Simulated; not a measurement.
# What HF and r²SCAN cost for BGeH4OBr

BGeH4OBr has 8 atoms, and is taken here as neutral and with spin multiplicity 1. A run at the r²SCAN-D4/def2-SVP level (112 basis functions) took 2.9 s, on 2 threads of an Intel Xeon at 2.5 GHz (Skylake/Cascade Lake). Every run below took under ten seconds.

Neighbour distances include: B–Br 1.89 Å, Ge–O 1.77 Å, B–O 1.30 Å, Ge–H 1.67 Å. No bond of normal length joins BGeH2OBr, H and H, which come within 0.81 Å. Single points, run with an electronic-structure code. Each one ran with 2 threads of an Intel Xeon at 2.5 GHz (Skylake/Cascade Lake).

| Method | Basis | Energy (hartree) | Wall time | Notes |
| --- | --- | --- | --- | --- |
| r²SCAN-D4 | def2-SVP (112 functions) | −4752.95166 | 2.9 s | no search from other starts |
| HF | STO-3G (50 functions) | −4696.97673 | 0.80 s |  |

No cost ratio is given, since the runs differ in settings.

The r²SCAN-D4/def2-SVP run was launched with `dft run input.yaml --threads 2 --pin off --max-ram 4350MiB --events-out events.jsonl --progress --plain --runs-dir runs`.

Times are wall-clock times, each measured once on a shared host, where other jobs can slow it. The times of the program are those of a development build of December 2026. Unless noted, its times include a search for a lower state from other starts. Results belong to these settings; their convergence is not shown here.
